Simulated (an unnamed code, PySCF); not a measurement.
# Timings for C3H3Cl: BLYP, CCSD(T) and more

C3H3Cl (SMILES C=C=CCl) has 7 atoms, and is taken here as neutral and with spin multiplicity 1. A run at the CCSD(T)/def2-TZVPP level (177 basis functions) finished in 22 s in the unnamed code, on 2 threads of an AMD EPYC 9R14 (Zen 4).

Neighbour distances: C–Cl 1.73 Å, C–C 1.30 Å, C–H 1.08 to 1.09 Å. Single points, computed with the unnamed code. Hardware for each run: 2 threads of an AMD EPYC 9R14 (Zen 4).

| Method | Basis | Energy (hartree) | Correlation energy (hartree) | HOMO–LUMO gap (eV) | Dipole (D) | Wall time | Notes |
| --- | --- | --- | --- | --- | --- | --- | --- |
| BLYP-D4 | def2-TZVPP (177 functions) | −576.27483 | – | 4.42 | – | 1.1 s |  |
| revPBE-D4 | def2-TZVPP (177 functions) | −576.21421 | – | 4.45 | – | 0.95 s |  |
| B97M-V | def2-TZVPP (177 functions) | −576.19492 | – | 5.00 | – | 3.6 s |  |
| r²SCAN-D4 | def2-TZVPP (177 functions) | −576.20858 | – | 4.83 | 1.65 | 2.2 s | also forces |
| HSE06-D4 | def2-TZVPP (177 functions) | −576.00303 | – | 5.84 | – | 1.6 s |  |
| PBE0-D4 | def2-TZVPP (177 functions) | −576.01761 | – | 6.62 | – | 1.5 s |  |
| r²SCANh-D4 | def2-TZVPP (177 functions) | −576.20041 | – | 5.65 | – | 2.4 s |  |
| PBE-QIDH | def2-TZVPP (177 functions) | −575.90496 | – | – | – | 2.6 s | 8 frozen orbitals |
| MP2 | def2-QZVPP (331 functions) | −575.55688 | −0.70616 | – | – | 9.0 s | 8 frozen orbitals |
| RPA@PBE | def2-TZVPP (177 functions) | −575.86592 | −1.07375 | – | – | 2.7 s | 8 frozen orbitals |
| CCSD(T) | def2-TZVPP (177 functions) | −575.55937 | −0.72634 | – | – | 22 s | 8 frozen orbitals |

At the same numerical settings on the same kind of machine, PBE-QIDH/def2-TZVPP took about 2.3 times as long as BLYP-D4/def2-TZVPP, RPA@PBE/def2-TZVPP about 2.4 times and CCSD(T)/def2-TZVPP about 20 times. No ratio to BLYP-D4/def2-TZVPP is drawn for r²SCAN-D4/def2-TZVPP or MP2/def2-QZVPP, since the runs differ in settings.

Neighbour distances: C–Cl 1.73 Å, C–C 1.30 Å, C–H 1.08 to 1.09 Å. NMR calculations, run with PySCF 2.14.0 (with in-house routines). Settings: pcSseg-2 (193 functions); density fitting. Each one ran with 1 thread of an Arm Neoverse N1.

| Method | Mean C shielding (ppm) | Mean H shielding (ppm) | HOMO–LUMO gap (eV) |
| --- | --- | --- | --- |
| KT3 | 52.8 | 25.93 | 4.49 |
| B97-2 | 47.7 | 25.90 | 6.31 |

The CCSD(T)/def2-TZVPP run was launched with `dft run in.yaml --threads 2 --pin off --events-out ev --progress --plain --max-ram 4352MiB`.

Times are wall-clock times, each measured once on a shared host, where other jobs can slow it. The times of the unnamed code are those of a development build of December 2026. Unless noted, its times include a search for a lower state from other starts. The results hold for the settings shown, and need not be converged.
